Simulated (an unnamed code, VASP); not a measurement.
# Zn16CS16 at 3 levels of theory: results, times and hardware

The system is a supercell of composition Zn16CS16. A run at the PBE0 level (33 atoms, 1×1×1 k mesh) finished in 13 min in VASP, with 1 MPI rank on an AMD EPYC (Zen 5).

Cell: 33 atoms, edges of 9.429 Å, angles of 109.5°, 19.55 Å³ per atom. Single points with forces and stress, computed with VASP 6.6.1. Settings: plane waves to 520 eV with PAW (C, S, Zn); a 1×1×1 k mesh; no spin polarisation. Each run used 1 MPI rank on an AMD EPYC (Zen 5).

| Method | Gap (eV) | Pressure (GPa) | Largest force (eV/Å) | Wall time | Notes |
| --- | --- | --- | --- | --- | --- |
| PBE | 1.12 | 1.8 | 0.057 | 3.1 min |  |
| PBE0 | 3.04 | 0.3 | 0.202 | 13 min | PRECFOCK = Fast |

At the same numerical settings on the same kind of machine, PBE0 took about 4.3 times as long as PBE. The gap is 1.92 eV wider with PBE0 than with PBE. The time of PBE0 includes a first step with PBE, which took 2.5 min.

Cell: 33 atoms, edges of 9.429 Å, angles of 109.5°, 19.55 Å³ per atom. Its atoms' positions may differ from those above. Single points with forces, computed with the unnamed code. Settings: no spin polarisation. Each one ran with 8 threads of an Intel Xeon 6975P-C (Granite Rapids).

| Method | Basis | k mesh | Gap (eV) | Largest force (eV/Å) |
| --- | --- | --- | --- | --- |
| PBE | PAW (an earlier set), 420 eV | 2×2×2 shifted | 1.22 | 0.093 |
| r²SCAN | PAW (an earlier set), 500 eV | 1×1×1 shifted | 1.60 | 0.139 |

Each step of the PBE0 run was launched with `mpirun -np 1 vasp_gam > vasp.out`.

Times are wall-clock times, each measured once on a host shared with other jobs, which makes it rough. The unnamed code was a development build of December 2026. Gaps lie between the cell's highest filled and lowest empty level on the k mesh. The 1×1×1 mesh is coarse, and a denser one would cost more. Results belong to these settings; their convergence is not shown here.
